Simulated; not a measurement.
# What PBE and CCSD(T) cost for C4H15NSiZn

C4H15NSiZn has 22 atoms, and is taken here as neutral and with spin multiplicity 1. A run at the CCSD(T)/def2-SVP level (175 basis functions) finished in 6.5 s, on one NVIDIA H100 GPU and 4 threads of an AMD EPYC 7R13 (Zen 3). Every run below took under a minute.

Neighbour distances include: Zn–N 2.06 Å, Zn–C 1.96 to 2.23 Å, Si–N 1.74 Å, C–C 1.53 Å. Single points, computed with an electronic-structure code. Hardware for each run: one NVIDIA H100 GPU and 4 threads of an AMD EPYC 7R13 (Zen 3).
- B2PLYP (def2-TZVPP): 5.2 s; energy −2284.53356 hartree
- MP2 (def2-TZVPP): 5.4 s; energy −2283.02233 hartree
- CCSD(T) (def2-SVP, 175 functions): 6.5 s; energy −2282.13823 hartree

No ratio to B2PLYP/def2-TZVPP is drawn for MP2/def2-TZVPP or CCSD(T)/def2-SVP, because of different settings or a GPU on a shared host.

Neighbour distances include: Zn–N 2.06 Å, Zn–C 1.96 to 2.23 Å, Si–N 1.74 Å, C–C 1.53 Å. The geometry comes from a search for a transition state. Single points with forces, computed with an electronic-structure code. Settings: def2-TZVPP. Each one ran with 8 threads of an AMD EPYC 7R43 (Zen 3).
- PBE-D4: 5.2 s; energy −2284.43822 hartree, dipole 1.26 D
- r²SCAN-D4: 8.1 s; energy −2284.97620 hartree, dipole 1.29 D
- B3LYP-D4: 11 s; energy −2285.25909 hartree, dipole 1.26 D

With matching settings and hardware, r²SCAN-D4 took about 1.5 times as long as PBE-D4, and B3LYP-D4 about 2.1 times.

The B3LYP-D4/def2-TZVPP run was launched with `dft run input.yaml --threads 8 --pin off --max-ram 18432MiB --backend cpu --events-out ev --progress --plain --runs-dir out`.

Each time is the wall time of a single run on a shared host, where other jobs can slow it. Other jobs may have used the GPU too. The times of the program are those of a development build of December 2026. Unless noted, its times include a search for a lower state from other starts. Results belong to these settings; their convergence is not shown here.
